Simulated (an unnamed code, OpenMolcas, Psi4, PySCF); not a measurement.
# How long does CCSD(T) take for TlBr?

TlBr has 2 atoms, and is taken here with a charge of −1 and with spin multiplicity 2. A run at the CCSD(T)/def2-TZVPPD level (113 basis functions) took 87 s in the unnamed code, on 1 thread of an Arm Neoverse V1.

Neighbour distances: Tl–Br 2.62 Å. Single points, computed with the unnamed code. Settings: def2-TZVPPD (113 functions); unrestricted; core potential. Hardware for each run: 1 thread of an Arm Neoverse V1.

| Method | Energy (hartree) | Correlation energy (hartree) | Wall time | Notes |
| --- | --- | --- | --- | --- |
| PBE | −2746.41955 | – | 55 s |  |
| revPBE | −2746.63232 | – | 51 s |  |
| r²SCAN | −2746.83692 | – | 1.7 min |  |
| HF | −2744.01867 | – | 18 s |  |
| B3LYP | −2746.86603 | – | 68 s |  |
| HSE06 | −2746.47532 | – | 72 s |  |
| ωB97M-V | −2746.54424 | – | 2.6 min |  |
| PBE-QIDH | −2745.93592 | – | 32 s | 13 frozen orbitals |
| MP2 | −2744.66482 | −0.64615 | 26 s | 13 frozen orbitals |
| RPA@PBE | −2744.85924 | −0.87382 | 93 s | 13 frozen orbitals |
| CCSD(T) | −2744.65998 | −0.64130 | 87 s | 13 frozen orbitals |

No ratio to PBE is drawn for the higher levels, because of different settings or searches for a lower state. The highest filled level lies above zero in at least one run, where the extra charge is then held only by the finite basis. MP2 gives 101 % of the correlation energy of CCSD(T).

The geometry is the same as above. Single points, computed with Psi4 1.11. Settings: def2-TZVPPD (113 functions); unrestricted; core potential.

| Method | Energy (hartree) | Correlation energy (hartree) | Notes |
| --- | --- | --- | --- |
| PBE | −2746.41955 | – | also forces |
| r²SCAN | −2746.83739 | – | also forces |
| HF | −2744.01867 | – |  |
| ωB97X-V | −2746.49621 | – |  |
| DSD-PBEP86 | −2745.55831 | – | 13 frozen orbitals; density fitting for correlation |
| MP2 | −2744.66482 | −0.64615 | 13 frozen orbitals |
| MP3 | −2744.63246 | −0.61378 | 13 frozen orbitals |

No ratio to PBE is drawn for the higher levels, since the runs differ in hardware or settings. The highest filled level lies above zero in at least one run, where the extra charge is then held only by the finite basis.

The geometry is the same as above. Single points, computed with PySCF 2.14.0. Settings: def2-TZVPPD (113 functions); unrestricted; core potential.

| Method | Energy (hartree) | Notes |
| --- | --- | --- |
| PBE | −2746.41955 |  |
| r²SCAN | −2746.83693 |  |
| B3LYP | −2746.86603 |  |
| B2PLYP | −2746.16156 | 13 frozen orbitals |

The highest filled level lies above zero in at least one run, where the extra charge is then held only by the finite basis.

The geometry is the same as above. Single points, computed with OpenMolcas 26.06. Settings: def2-TZVPPD (113 functions); unrestricted; core potential. Hardware for each run: 1 thread of an Arm Neoverse V1.

| Method | Energy (hartree) |
| --- | --- |
| PBE | −2746.41956 |
| r²SCAN | −2746.83703 |
| HF | −2744.01867 |
| B3LYP | −2746.86604 |

The highest filled level lies above zero in at least one run, where the extra charge is then held only by the finite basis.

The CCSD(T) run was launched with `dft run job.yaml --threads 1 --pin off --max-ram 3480MiB --events-out events.jsonl --progress --plain --runs-dir runs`.

Times are wall-clock times, each measured once on a host shared with other jobs, which makes it rough. The unnamed code was a development build of December 2026, and later builds may differ in speed. Unless noted, its times include a search for a lower state from other starts. The results hold for the settings shown, and need not be converged.
